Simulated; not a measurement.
# Mo32F at 2 levels of theory: results, times and hardware

The system is a supercell of composition Mo32F. A run at the r²SCAN level (33 atoms, 2×2×2 k mesh) finished in 12 s, on one NVIDIA H100 GPU and 2 threads of an AMD EPYC 7R13 (Zen 3).

Cell: 33 atoms, edges of 8.942 Å, angles of 60°, 15.32 Å³ per atom. Single points with forces, computed with an electronic-structure code. Settings: no spin polarisation. Hardware for each run: one NVIDIA H100 GPU and 2 threads of an AMD EPYC 7R13 (Zen 3).
- PBE (plane waves to 420 eV with PAW (an earlier set); 4×4×4 mesh): 22 s; no gap, largest force 0.366 eV/Å
- r²SCAN (plane waves to 500 eV with PAW (an earlier set); 2×2×2 mesh): 12 s; no gap, largest force 0.202 eV/Å

No ratio is drawn from the two times, since the runs differ in settings.

Times are wall-clock times, each measured once on a shared host, where other jobs can slow it. Other jobs may have used the GPU too. The program was a development build of December 2026, and later builds may differ in speed. Results belong to these settings; their convergence is not shown here.
